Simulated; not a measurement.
# SiHSOCl2: results and run times by method

SiHSOCl2 (SMILES O[Si]([S])(Cl)Cl) has 6 atoms, and is taken here as neutral and with spin multiplicity 4, which need not be its ground state. A run at the ωB97X-V/def2-SVP level (91 basis functions) took 14 s, on 4 threads of an Arm Neoverse V2. Every run below took under a minute.

Neighbour distances: Si–Cl 2.02 to 2.04 Å, Si–S 2.10 Å, Si–O 1.62 Å, O–H 0.96 Å. Single point with forces, run with an electronic-structure code. Settings: cc-pVTZ (180 functions); restricted open-shell. LDA took 22 s on 4 threads of an Arm Neoverse V2. Result: energy −1677.91606 hartree, dipole 2.28 D.

Another geometry was used too. Neighbour distances: Si–Cl 1.82 to 2.13 Å, Si–S 2.11 Å, Si–O 2.05 Å, O–H 1.04 Å. The geometry need not be a minimum. Single point with forces, run with an electronic-structure code. Settings: def2-SVP (91 functions); unrestricted. ωB97X-V took 14 s on 4 threads of an Arm Neoverse V2. Result: energy −1682.92304 hartree, dipole 3.38 D.

The ωB97X-V/def2-SVP run was launched with `dft run in.yaml --threads 4 --pin off --events-out ev --progress --plain --max-ram 10444MiB`.

Each time is the wall time of a single run on a shared host, where other jobs can slow it. The program was a development build of December 2026, and later builds may differ in speed. Unless noted, its times include a search for a lower state from other starts. Results belong to these settings; their convergence is not shown here.
